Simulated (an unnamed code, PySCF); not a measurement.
# What PBE and CCSD(T) cost for BPH3F3

BPH3F3 has 8 atoms, and is taken here as neutral and with spin multiplicity 1. A run at the CCSD(T)/def2-TZVPP level (208 basis functions) finished in 1.7 min in the unnamed code, on 4 threads of an Arm Neoverse V1, building on an earlier run.

Neighbour distances: B–F 1.33 Å, P–H 1.43 Å. No bond of normal length joins BF3 and PH3, which come within 2.76 Å. Single points, computed with the unnamed code. Settings: no search from other starts; started from an earlier run. Hardware for each run: 4 threads of an Arm Neoverse V1.

| Method | Basis | Energy (hartree) | Correlation energy (hartree) | HOMO–LUMO gap (eV) | Wall time | Notes |
| --- | --- | --- | --- | --- | --- | --- |
| PBE-D4 | def2-TZVP (179 functions) | −667.37747 | – | 6.65 | 1.5 s |  |
| B97M-V | def2-TZVP (179 functions) | −667.67757 | – | 7.16 | 6.5 s |  |
| r²SCAN-D4 | def2-TZVP (179 functions) | −667.69823 | – | 7.20 | 3.3 s |  |
| B3LYP-D4 | def2-TZVP (179 functions) | −667.89928 | – | 8.34 | 3.3 s |  |
| BHLYP-D4 | def2-TZVP (179 functions) | −667.74971 | – | 10.88 | 2.6 s |  |
| PBE0-D4 | def2-TZVP (179 functions) | −667.41326 | – | 8.80 | 1.6 s |  |
| PBE-QIDH | def2-TZVP (179 functions) | −667.28501 | – | – | 4.2 s | 9 frozen orbitals |
| MP2 | def2-TZVP (179 functions) | −666.82281 | −1.00004 | – | 1.4 s | 9 frozen orbitals |
| RPA@PBE | def2-TZVP (179 functions) | −667.31941 | −1.56234 | – | 2.9 s | 9 frozen orbitals |
| CCSD(T) | def2-TZVPP (208 functions) | −666.89521 | −1.07168 | – | 1.7 min | 9 frozen orbitals |

No ratio to PBE-D4/def2-TZVP is drawn for the higher levels, because of different settings or a start from an earlier run.

Another geometry was used too. Neighbour distances: B–F 1.32 Å, P–H 1.42 Å. No bond of normal length joins BF3 and PH3, which come within 2.93 Å. Single points, computed with PySCF 2.14.0. Settings: def2-TZVPP (208 functions); density fitting. Each run used 2 threads of an Intel Xeon 6975P-C (Granite Rapids).

| Method | Energy (hartree) | Correlation energy (hartree) | HOMO–LUMO gap (eV) | Dipole (D) | Notes |
| --- | --- | --- | --- | --- | --- |
| PBE-D4 | −667.37797 | – | 6.67 | 1.96 |  |
| r²SCAN-D4 | −667.70028 | – | 7.24 | 1.99 |  |
| PBE0-D4 | −667.41524 | – | 8.81 | 1.99 |  |
| PBE-QIDH | −667.29169 | – | – | – | 9 frozen orbitals |
| MP2 | −666.83620 | −1.00784 | – | – | 9 frozen orbitals |
| CCSD(T) | −666.89771 | −1.06935 | – | – | 9 frozen orbitals |

MP2 gives 94 % of the correlation energy of CCSD(T).

The CCSD(T)/def2-TZVPP (unnamed code) run was launched with `dft run in.yaml --threads 4 --pin off --events-out ev --progress --plain --max-ram 3916MiB`.

Times are wall-clock times, each measured once on a shared host, where other jobs can slow it. The unnamed code was a development build of December 2026, and later builds may differ in speed. Results belong to these settings; their convergence is not shown here.
